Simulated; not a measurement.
# Timings for Nb3Br2: PBE and r²SCAN

The system is a crystal of composition Nb3Br2. A run at the r²SCAN level (5 atoms, 12×12×4 k mesh) took 61 s, on 1 thread of an Intel Xeon 6975P-C (Granite Rapids). Every run below took under five minutes.

Cell: 5 atoms, space group Cm, edges of 3.288, 3.288 and 11.542 Å, angles of 97.9°, 97.9° and 59.3°, 21.19 Å³ per atom. Single points with forces and stress, computed with an electronic-structure code. Settings: a 12×12×4 k mesh; no spin polarisation. Each run used 1 thread of an Intel Xeon 6975P-C (Granite Rapids).

| Method | Basis | Gap (eV) | Pressure (GPa) | Largest force (eV/Å) | Wall time | Notes |
| --- | --- | --- | --- | --- | --- | --- |
| PBE | PAW, 420 eV | none | 0.0 | 0.003 | 2.2 min | also bands on a path, DOS, Bader charges and populations |
| r²SCAN | PAW, 500 eV | none | −0.3 | 0.179 | 61 s |  |

No cost ratio is given, since the runs differ in settings.

The r²SCAN run was launched with `dft run input.yaml --threads 1 --pin off --max-ram 2560MiB --backend cpu --events-out ev --progress --plain --runs-dir out`.

Times are wall-clock times, each measured once on a host shared with other jobs, which makes it rough. The program was a development build of December 2026, and later builds may differ in speed. Results belong to these settings; their convergence is not shown here.
